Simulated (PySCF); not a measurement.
# How long does PBE0 take for C6H12O?

C6H12O (SMILES C=CCOCCC) has 19 atoms, and is taken here as neutral and with spin multiplicity 1. An NMR calculation at the PBE0/pcSseg-1 level (179 basis functions) finished in 22 s in PySCF, on 1 thread of an Arm Neoverse V2. Every run below took under a minute.

Neighbour distances: C–O 1.41 Å, C–C 1.32 to 1.52 Å, C–H 1.08 to 1.11 Å. NMR calculations with field gradients, run with PySCF 2.14.0 (with in-house routines). Settings: density fitting.
- BP86 (6-31G*, 122 functions): 19 s on 1 thread of an AMD EPYC 7R13 (Zen 3); mean C shielding 121.3 ppm, mean H shielding 29.08 ppm, HOMO–LUMO gap 5.08 eV
- PBE0 (pcSseg-1, 179 functions): 22 s on 1 thread of an Arm Neoverse V2; mean C shielding 109.5 ppm, mean H shielding 28.50 ppm, HOMO–LUMO gap 7.56 eV

No cost ratio is given, since the runs differ in hardware and settings.

Each time is the wall time of a single run on a shared host, where other jobs can slow it. The results hold for the settings shown, and need not be converged.
